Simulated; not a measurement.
# C3H13NSi2 at 3 levels of theory: results, times and hardware

C3H13NSi2 (SMILES C[SiH2]N(C)[SiH2]C) has 19 atoms, and is taken here as neutral and with spin multiplicity 1. A run at the CCSD(T)/def2-SVP level (157 basis functions) took 32 s, on 4 threads of an Arm Neoverse V1. Every run below took under a minute.

Neighbour distances include: Si–N 1.75 Å, Si–C 1.88 Å, C–N 1.47 Å, Si–H 1.49 to 1.50 Å. Single points, run with an electronic-structure code. Hardware for each run: 4 threads of an Arm Neoverse V1.
- MP2 (def2-TZVPP, 390 functions; 14 frozen orbitals): 11 s; energy −754.64077 hartree, correlation energy −1.00160 hartree
- CCSD(T) (def2-SVP, 157 functions; 14 frozen orbitals): 32 s; energy −754.15669 hartree, correlation energy −0.92222 hartree

No cost ratio is given, since the runs differ in settings.

Another geometry was used too. Neighbour distances include: Si–N 1.73 to 1.74 Å, Si–C 1.89 to 1.90 Å, C–N 1.45 Å, Si–H 1.46 to 1.48 Å. Single point, run with an electronic-structure code. Settings: def2-SVP (157 functions); no search from other starts. r²SCAN-D4 took 2.5 s on 4 threads of an Arm Neoverse V1. Result: energy −755.45373 hartree.

The CCSD(T)/def2-SVP run was launched with `dft run input.yaml --threads 4 --pin off --max-ram 7830MiB --events-out events.jsonl --progress --plain --runs-dir runs`.

Times are wall-clock times, each measured once on a host shared with other jobs, which makes it rough. The times of the program are those of a development build of December 2026. Unless noted, its times include a search for a lower state from other starts. The results hold for the settings shown, and need not be converged.
